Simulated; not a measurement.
# Mg31SbS32 at 2 levels of theory: results, times and hardware

The system is a supercell of composition Mg31SbS32 with a charge of −1 per cell. A run at the HSE06 level (64 atoms, 1×1×1 shifted k mesh) finished in 15 s, on one NVIDIA GB200 GPU and 8 threads of an Arm Neoverse V2. Every run below took under a minute.

Cell: 64 atoms, edges of 10.364 Å, angles of 90°, 17.39 Å³ per atom. Single point with forces, populations and analysis of states, computed with an electronic-structure code. Settings: plane waves to 420 eV with PAW; a 1×1×1 shifted k mesh; no spin polarisation; symmetry off. HSE06 took 15 s on one NVIDIA GB200 GPU and 8 threads of an Arm Neoverse V2. Result: gap 0.73 eV, largest force 0.557 eV/Å.

The forces show that the atoms are well away from equilibrium.

Starting cell: 64 atoms, edges of 10.364 Å, angles of 90°, 17.39 Å³ per atom. Its atoms' positions may differ from those above. Relaxation of the atoms, computed with an electronic-structure code. Further output: populations. Settings: plane waves to 420 eV with PAW; a 1×1×1 shifted k mesh; no spin polarisation; symmetry off. PBEsol took 7.2 s on one NVIDIA GB200 GPU and 8 threads of an Arm Neoverse V2. Result: gap 0.16 eV.

The HSE06 run was launched with `dft run in.yaml --threads 8 --pin off --max-ram 118750MiB --runs-dir r --events-out ev --progress --plain --backend cuda --devices 0, --max-vram 170GiB`.

Times are wall-clock times, each measured once on a host shared with other jobs, which makes it rough. Other jobs may have used the GPU too. The times of the program are those of a development build of December 2026. Gaps lie between the cell's highest filled and lowest empty level on the k mesh. The results hold for the settings shown, and need not be converged.
